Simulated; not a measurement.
The cost of calculations on C5H4BrF2N

C5H4BrF2N (SMILES N#CC=CCC(F)(F)Br) has 13 atoms, and is taken here as neutral and with spin multiplicity 1. A run at the CCSD(T)/def2-SVP level (164 basis functions) took 1.9 min, on 4 threads of an Arm Neoverse V1. Every run below took under five minutes.

Neighbour distances include: C–Br 1.95 Å, C–F 1.33 to 1.34 Å, C–N 1.16 Å, C–C 1.34 to 1.52 Å. Single points, computed with an electronic-structure code. Each one ran with 4 threads of an Arm Neoverse V1.

Method   Basis                       Energy (hartree)  Correlation energy (hartree)  Wall time  Notes
MP2      def2-TZVPP (352 functions)  −3019.31125       −1.74939                      19 s       17 frozen orbitals
CCSD(T)  def2-SVP (164 functions)    −3018.20690       −1.49156                      1.9 min    17 frozen orbitals

No ratio is drawn from the two times, since the runs differ in settings.

Another geometry was used too. Neighbour distances include: C–Br 1.97 Å, C–F 1.34 Å, C–N 1.15 Å, C–C 1.33 to 1.52 Å. Single point, computed with an electronic-structure code. Settings: def2-SVP (164 functions); no search from other starts. r²SCAN-D4 took 2.9 s on 4 threads of an Arm Neoverse V1. Result: energy −3020.61191 hartree.

The CCSD(T)/def2-SVP run was launched with:
    dft run input.yaml --threads 4 --pin off --max-ram 7830MiB --events-out events.jsonl --progress --plain --runs-dir runs

Times are wall-clock times, each measured once on a shared host, where other jobs can slow it. The times of the program are those of a development build of December 2026. Unless noted, its times include a search for a lower state from other starts. The results hold for the settings shown, and need not be converged.
